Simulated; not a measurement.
# How long does CCSD(T) take for CH3FSi?

CH3FSi (SMILES C[Si]F) has 6 atoms, and is taken here as neutral and with spin multiplicity 3, which need not be its ground state. A run at the CCSD(T)/def2-TZVPP level (146 basis functions) took 3.2 min, on 1 thread of an AMD EPYC (Zen 3).

Neighbour distances: Si–F 1.66 Å, Si–C 1.91 Å, C–H 1.08 to 1.09 Å. Single points, run with an electronic-structure code. Settings: unrestricted. Hardware for each run: 1 thread of an AMD EPYC (Zen 3).
- r²SCAN-D4 (def2-SVP, 61 functions; no search from other starts): 4.8 s; energy −428.90140 hartree
- HF (STO-3G, 22 functions): 0.60 s; energy −422.70612 hartree

No ratio is drawn from the two times, since the runs differ in settings.

Another geometry was used too. Neighbour distances: Si–F 1.63 Å, Si–C 1.93 Å, C–H 1.09 Å. Single point, run with an electronic-structure code. Settings: def2-TZVPP (146 functions); unrestricted. CCSD(T) (7 frozen orbitals) took 3.2 min on 1 thread of an AMD EPYC (Zen 3). Result: energy −428.58335 hartree, correlation energy −0.54661 hartree.

Another geometry was used too. Neighbour distances: Si–F 1.62 Å, Si–C 1.89 Å, C–H 1.09 to 1.10 Å. Single point with forces, run with an electronic-structure code. Settings: aug-cc-pVDZ (100 functions); unrestricted. PBE0 took 2.4 s on 4 threads of an Arm Neoverse N1. Result: energy −428.94153 hartree, dipole 1.78 D.

The CCSD(T)/def2-TZVPP run was launched with `dft run input.yaml --threads 1 --pin off --max-ram 2610MiB --events-out events.jsonl --progress --plain --runs-dir runs`.

Times are wall-clock times, each measured once on a shared host, where other jobs can slow it. The times of the program are those of a development build of December 2026. Unless noted, its times include a search for a lower state from other starts. The results hold for the settings shown, and need not be converged.
